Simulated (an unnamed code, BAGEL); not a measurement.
What HF and MP2 cost for BH3S3

BH3S3 (SMILES SB(S)S) has 7 atoms, and is taken here as neutral and with spin multiplicity 3, which need not be its ground state. A run at the MP2/cc-pVQZ level (322 basis functions) finished in 2.0 min in the unnamed code, on 2 threads of an Arm Neoverse V2. Every run below took under five minutes.

Neighbour distances: B–S 1.80 to 1.81 Å, S–H 1.34 Å. Single point, computed with the unnamed code. Settings: cc-pVQZ (322 functions); unrestricted. MP2 (16 frozen orbitals) took 2.0 min on 2 threads of an Arm Neoverse V2. Result: energy −1219.66346 hartree, correlation energy −0.66130 hartree.

The geometry is the same as above. Single point, computed with BAGEL 1.2.2. Settings: def2-SVP (83 functions); unrestricted; density fitting with qzvpp-jkfit. HF took 7.8 s on 1 thread of an Arm Neoverse V1. Result: energy −1218.50093 hartree, dipole 3.01 D.

The MP2/cc-pVQZ run was launched with:
    dft run input.yaml --threads 2 --pin off --max-ram 5400MiB --backend cpu --events-out ev --progress --plain --runs-dir out

Times are wall-clock times, each measured once on a host shared with other jobs, which makes it rough. The unnamed code was a development build of December 2026, and later builds may differ in speed. Unless noted, its times include a search for a lower state from other starts. Results belong to these settings; their convergence is not shown here.
